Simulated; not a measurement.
# The cost of calculations on CH4ClFOSeTi

CH4ClFOSeTi (SMILES C[Se][Ti]([OH])([F])[Cl]) has 10 atoms, and is taken here as neutral and with spin multiplicity 1. A run at the CCSD(T)/def2-TZVPP level (303 basis functions) needed 8.0 s, on one NVIDIA H100 GPU and 2 threads of an AMD EPYC 7R13 (Zen 3).

Neighbour distances include: Ti–Se 2.39 Å, C–Se 1.96 Å, Ti–Cl 2.20 Å, Ti–F 1.75 Å. Single points, computed with an electronic-structure code. Hardware for each run: one NVIDIA H100 GPU and 2 threads of an AMD EPYC 7R13 (Zen 3).

| Method | Basis | Energy (hartree) | Correlation energy (hartree) | HOMO–LUMO gap (eV) | Dipole (D) | Wall time | Notes |
| --- | --- | --- | --- | --- | --- | --- | --- |
| PBE-D4 | def2-TZVPP (303 functions) | −3926.19338 | – | 2.54 | 1.61 | 2.7 s | also forces |
| r²SCAN-D4 | def2-TZVPP (303 functions) | −3927.00948 | – | 2.83 | 1.60 | 2.8 s | also forces |
| PBE0-D4 | def2-TZVPP (303 functions) | −3926.30508 | – | 4.50 | – | 2.3 s |  |
| ωB97M-V | def2-TZVPP (303 functions) | −3926.86495 | – | 8.67 | 1.62 | 4.1 s | also forces |
| ωB97X-V | def2-TZVPP (303 functions) | −3926.66534 | – | 8.78 | – | 2.9 s |  |
| B2PLYP | def2-TZVPP (303 functions) | −3926.35791 | – | – | – | 2.7 s | 22 frozen orbitals |
| MP2 | def2-QZVPP (543 functions) | −3924.65104 | −1.98737 | – | – | 5.0 s | 22 frozen orbitals |
| CCSD(T) | def2-TZVPP (303 functions) | −3924.24850 | −1.66981 | – | – | 8.0 s | 22 frozen orbitals |

No ratio to PBE-D4/def2-TZVPP is drawn for the higher levels, because of different settings or a GPU on a shared host.

The CCSD(T)/def2-TZVPP run was launched with `dft run in.yaml --threads 2 --pin off --events-out ev --progress --plain --max-ram 31744MiB --backend cuda --devices 0, --max-vram 18GiB`.

Each time is the wall time of a single run on a host shared with other jobs, which makes it rough. Other jobs may have used the GPU too. The program was a development build of December 2026, and later builds may differ in speed. Unless noted, its times include a search for a lower state from other starts. The results hold for the settings shown, and need not be converged.
